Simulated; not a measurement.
# Sn3O3Cl6 at 3 levels of theory: results, times and hardware

Sn3O3Cl6 has 12 atoms, and is taken here as neutral and with spin multiplicity 3, which need not be its ground state. A run at the PBE0-D4/def2-SVP level (228 basis functions) took 67 s, on 4 threads of an Arm Neoverse V2. Every run below took under five minutes.

Neighbour distances: Sn–Cl 2.34 Å, Sn–O 1.99 Å. Single points, computed with an electronic-structure code. Settings: def2-SVP (228 functions); unrestricted; no search from other starts; core potential. Hardware for each run: 4 threads of an Arm Neoverse V2.

| Method | Energy (hartree) | Wall time | Notes |
| --- | --- | --- | --- |
| PBE-D4 | −3627.63141 | 25 s | started from an earlier run |
| r²SCAN-D4 | −3628.93444 | 2.0 min | started from an earlier run |
| PBE0-D4 | −3627.82380 | 67 s |  |

No ratio to PBE-D4 is drawn for r²SCAN-D4 or PBE0-D4, because of different settings or a start from an earlier run.

The PBE0-D4 run was launched with `dft run in.yaml --threads 4 --pin off --events-out ev --progress --plain --max-ram 6963MiB`.

Times are wall-clock times, each measured once on a shared host, where other jobs can slow it. The program was a development build of December 2026, and later builds may differ in speed. Results belong to these settings; their convergence is not shown here.
